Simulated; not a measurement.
# C2H5Br at 11 levels of theory: results, times and hardware

C2H5Br (SMILES Br.C=C) has 8 atoms, and is taken here as neutral and with spin multiplicity 1. A run at the CCSD(T)/def2-TZVPPD level (216 basis functions) needed 20 s, on 4 threads of an Intel Xeon 6975P-C (Granite Rapids). Every run below took under a minute.

Neighbour distances: C–C 1.33 Å, Br–H 1.43 Å, C–H 1.08 Å. No bond of normal length joins HBr and C2H4, which come within 2.41 Å. Single points, run with an electronic-structure code. Hardware for each run: 4 threads of an Intel Xeon 6975P-C (Granite Rapids).

| Method | Basis | Energy (hartree) | Correlation energy (hartree) | HOMO–LUMO gap (eV) | Wall time | Notes |
| --- | --- | --- | --- | --- | --- | --- |
| BLYP-D4 | def2-TZVPPD (216 functions) | −2653.37092 | – | – | 0.90 s |  |
| PBE-D4 | def2-TZVPPD (216 functions) | −2652.87958 | – | – | 0.85 s |  |
| B97M-V | def2-TZVPPD (216 functions) | −2652.91769 | – | – | 2.8 s |  |
| r²SCAN-D4 | def2-TZVPPD (216 functions) | −2653.31050 | – | – | 1.4 s |  |
| HF | STO-3G (33 functions) | −2622.30162 | – | – | 0.10 s |  |
| HSE06-D4 | def2-TZVPPD (216 functions) | −2652.97967 | – | – | 1.1 s |  |
| PBE0-D4 | def2-TZVPPD (216 functions) | −2652.98068 | – | 7.82 | 1.2 s |  |
| ωB97M-V | def2-TZVPPD (216 functions) | −2653.18224 | – | – | 3.0 s |  |
| B2PLYP | def2-TZVPPD (216 functions) | −2652.91995 | – | – | 2.0 s | 11 frozen orbitals |
| MP2 | def2-QZVPPD (389 functions) | −2652.08969 | −0.96857 | – | 8.5 s | 11 frozen orbitals |
| CCSD(T) | def2-TZVPPD (216 functions) | −2651.75680 | −0.68828 | – | 20 s | 11 frozen orbitals |

On like hardware and at like settings, ωB97M-V/def2-TZVPPD took about 1.1 times as long as B97M-V/def2-TZVPPD, B2PLYP/def2-TZVPPD about 0.71 times and CCSD(T)/def2-TZVPPD about 7.1 times. A ratio under one can come from fewer iterations or a quieter host. No ratio to B97M-V/def2-TZVPPD is drawn for MP2/def2-QZVPPD, since the runs differ in settings.

The CCSD(T)/def2-TZVPPD run was launched with `dft run in.yaml --threads 4 --pin off --events-out ev --progress --plain --max-ram 9574MiB`.

Times are wall-clock times, each measured once on a shared host, where other jobs can slow it. The program was a development build of December 2026, and later builds may differ in speed. Unless noted, its times include a search for a lower state from other starts. The results hold for the settings shown, and need not be converged.
